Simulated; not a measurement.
# How long does MP2 take for C4H6CrN6?

C4H6CrN6 has 17 atoms, and is taken here with a charge of −1 and with spin multiplicity 2. A run at the MP2/def2-SVPD level (282 basis functions) took 2.6 min, on 4 threads of an Intel Xeon Platinum 8259CL (Cascade Lake), building on an earlier run. Every run below took under ten minutes.

Neighbour distances: Cr–N 2.09 Å, Cr–C 2.04 Å, C–N 1.18 Å, N–H 1.03 Å. Single points, run with an electronic-structure code. Settings: unrestricted; started from an earlier run. Each one ran with 4 threads of an Intel Xeon Platinum 8259CL (Cascade Lake).

| Method | Basis | Energy (hartree) | Correlation energy (hartree) | Wall time | Notes |
| --- | --- | --- | --- | --- | --- |
| PBE-D4 | def2-TZVPD (472 functions) | −1528.56288 | – | 87 s | no search from other starts |
| r²SCAN-D4 | def2-TZVPD (472 functions) | −1529.05422 | – | 2.7 min | no search from other starts |
| HF | STO-3G (74 functions) | −1507.97692 | – | 7.0 s | no search from other starts |
| LC-ωPBE | def2-TZVPD (472 functions) | −1528.78909 | – | 2.7 min | no search from other starts |
| PBE0-D4 | def2-SVP (201 functions) | −1527.83761 | – | 2.3 min |  |
| B2PLYP | def2-TZVPD (472 functions) | −1528.77319 | – | 4.9 min | 15 frozen orbitals; no search from other starts |
| MP2 | def2-SVPD (282 functions) | −1526.46252 | −1.90741 | 2.6 min | 15 frozen orbitals; no search from other starts |

No ratio to PBE-D4/def2-TZVPD is drawn for the higher levels, because of different settings or a start from an earlier run. ⟨S²⟩ of the unrestricted determinant reaches 2.20, against 0.75 for a pure spin state.

The MP2/def2-SVPD run was launched with `dft run in.yaml --threads 4 --pin off --events-out ev --progress --plain --max-ram 9574MiB`.

Each time is the wall time of a single run on a shared host, where other jobs can slow it. The program was a development build of December 2026, and later builds may differ in speed. Unless noted, its times include a search for a lower state from other starts. Results belong to these settings; their convergence is not shown here.
